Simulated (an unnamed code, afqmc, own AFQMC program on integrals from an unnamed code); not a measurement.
# Timings for GeNH: PBE, CCSDT(Q) and more

GeNH has 3 atoms, and is taken here as neutral and with spin multiplicity 1. A run at the CCSDT(Q)/cc-pVTZ level (87 basis functions) needed 8.0 s in the unnamed code, on one NVIDIA H100 GPU and 1 thread of an AMD EPYC 7R13 (Zen 3).

Neighbour distances: Ge–N 1.64 Å, N–H 1.00 Å. The geometry need not be a minimum. Single points, computed with the unnamed code.

| Method | Basis | Energy (hartree) | Correlation energy (hartree) | HOMO–LUMO gap (eV) | Wall time | Hardware | Notes |
| --- | --- | --- | --- | --- | --- | --- | --- |
| BLYP | def2-QZVPP (176 functions) | −2132.47202 | – | – | 2.9 s | 1 × NVIDIA H100 + 2 threads, AMD EPYC 7R13 (Zen 3) |  |
| PBE | def2-QZVPP (176 functions) | −2132.03817 | – | 4.41 | 3.5 s | 1 × NVIDIA H100 + 2 threads, AMD EPYC 7R13 (Zen 3) |  |
| B97M-V | def2-QZVPP (176 functions) | −2132.00165 | – | – | 3.9 s | 1 × NVIDIA H100 + 2 threads, AMD EPYC 7R13 (Zen 3) |  |
| r²SCAN | def2-QZVPP (176 functions) | −2132.36626 | – | – | 6.0 s | 1 × NVIDIA H100 + 2 threads, AMD EPYC 7R13 (Zen 3) |  |
| HF | def2-QZVPP (176 functions) | −2130.43622 | – | – | 15 s | 1 thread, AMD EPYC 7R13 (Zen 3) | unrestricted |
| B3LYP | def2-QZVPP (176 functions) | −2132.45973 | – | – | 4.9 s | 1 × NVIDIA H100 + 2 threads, AMD EPYC 7R13 (Zen 3) |  |
| PBE0 | def2-QZVPP (176 functions) | −2132.07825 | – | 6.35 | 4.5 s | 1 × NVIDIA H100 + 2 threads, AMD EPYC 7R13 (Zen 3) |  |
| ωB97M-V | def2-QZVPP (176 functions) | −2132.27542 | – | 10.46 | 6.5 s | 1 × NVIDIA H100 + 2 threads, AMD EPYC 7R13 (Zen 3) |  |
| B2PLYP | def2-QZVPP (176 functions) | −2131.96605 | – | – | 4.8 s | 1 × NVIDIA H100 + 2 threads, AMD EPYC 7R13 (Zen 3) | 15 frozen orbitals |
| MP2 | def2-mTZVP (58 functions) | −2130.64537 | −0.26588 | – | 2.2 s | 1 thread, Arm Neoverse V1 | 15 frozen orbitals; also forces |
| RPA@PBE | cc-pVTZ (87 functions) | −2130.88918 | −0.49472 | – | 3.4 s | 1 thread, Arm Neoverse V1 | 15 frozen orbitals; unrestricted |
| SC-NEVPT2(2,2) | cc-pVDZ (46 functions) | −2130.59136 | – | – | 1.2 s | 1 thread, AMD EPYC 7R13 (Zen 3) | frozen core |
| CCSD(T) | def2-QZVPP (176 functions) | −2130.78704 | −0.35081 | – | 4.9 s | 1 × NVIDIA H100 + 2 threads, AMD EPYC 7R13 (Zen 3) | 15 frozen orbitals |
| CCSDT(Q) | cc-pVTZ (87 functions) | −2130.76377 | −0.33622 | – | 8.0 s | 1 × NVIDIA H100 + 1 thread, AMD EPYC 7R13 (Zen 3) | 15 frozen orbitals |
| CCSDTQ | cc-pVDZ (46 functions) | −2130.61841 | −0.28317 | – | 4.3 s | 1 × NVIDIA H100 + 2 threads, AMD EPYC 7R13 (Zen 3) | 15 frozen orbitals |

No ratio to PBE/def2-QZVPP is drawn for the higher levels, because of different hardware or settings or a GPU on a shared host.

The geometry is the same as above. Single point, computed with afqmc (an in-house AFQMC program). Settings: cc-pVTZ (87 functions); unrestricted; 10 correlated electrons; integrals made beforehand. AFQMC/HF (phaseless, with the HF trial state; statistical error 2.09 millihartree) result: energy −2130.76696 hartree.

The CCSDT(Q)/cc-pVTZ run was launched with `dft run in.yaml --threads 1 --pin off --events-out ev --progress --plain --max-ram 24576MiB --backend cuda --devices 0, --max-vram 18GiB`.

Each time is the wall time of a single run on a shared host, where other jobs can slow it. Other jobs may have used the GPU too. The times of the unnamed code are those of a development build of December 2026. Unless noted, its times include a search for a lower state from other starts. Results belong to these settings; their convergence is not shown here.
